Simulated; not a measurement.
# The cost of calculations on C2H9AlSi

C2H9AlSi (SMILES C[Si+](C)[AlH3-]) has 13 atoms, and is taken here as neutral and with spin multiplicity 1. A run at the r²SCAN-D4/def2-SVP level (109 basis functions) needed 3.6 s, on 2 threads of an Intel Xeon at 2.5 GHz (Skylake/Cascade Lake). Every run below took under ten seconds.

Neighbour distances: Al–Si 2.54 Å, Si–C 1.92 Å, Al–H 1.58 to 1.59 Å, C–H 1.09 Å. Single points, computed with an electronic-structure code. Each run used 2 threads of an Intel Xeon at 2.5 GHz (Skylake/Cascade Lake).
- r²SCAN-D4 (def2-SVP, 109 functions; no search from other starts): 3.6 s; energy −613.15414 hartree
- HF (STO-3G, 37 functions): 0.39 s; energy −604.61791 hartree

No cost ratio is given, since the runs differ in settings.

The r²SCAN-D4/def2-SVP run was launched with `dft run input.yaml --threads 2 --pin off --max-ram 4350MiB --events-out events.jsonl --progress --plain --runs-dir runs`.

Times are wall-clock times, each measured once on a host shared with other jobs, which makes it rough. The times of the program are those of a development build of December 2026. Unless noted, its times include a search for a lower state from other starts. The results hold for the settings shown, and need not be converged.
